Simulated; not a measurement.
# How long does PBE0 take for Al3H9O3?

Al3H9O3 has 15 atoms, and is taken here as neutral and with spin multiplicity 3, which need not be its ground state. A run at the PBE0-D4/def2-TZVP level (258 basis functions) took 16 s, on 4 threads of an AMD EPYC 7B13 (Zen 3).

Neighbour distances: Al–O 1.88 Å, Al–H 1.60 Å, O–H 0.97 to 0.98 Å. Single points, run with an electronic-structure code. Settings: def2-TZVP (258 functions); unrestricted; no search from other starts. Each run used 4 threads of an AMD EPYC 7B13 (Zen 3).
- PBE-D4 (started from an earlier run): 14 s; energy −957.88306 hartree
- r²SCAN-D4 (started from an earlier run): 15 s; energy −958.35024 hartree
- PBE0-D4: 16 s; energy −957.93883 hartree

No ratio to PBE-D4 is drawn for r²SCAN-D4 or PBE0-D4, because of different settings or a start from an earlier run.

The PBE0-D4 run was launched with `dft run in.yaml --threads 4 --pin off --events-out ev --progress --plain --max-ram 4787MiB`.

Times are wall-clock times, each measured once on a shared host, where other jobs can slow it. The times of the program are those of a development build of December 2026. The results hold for the settings shown, and need not be converged.
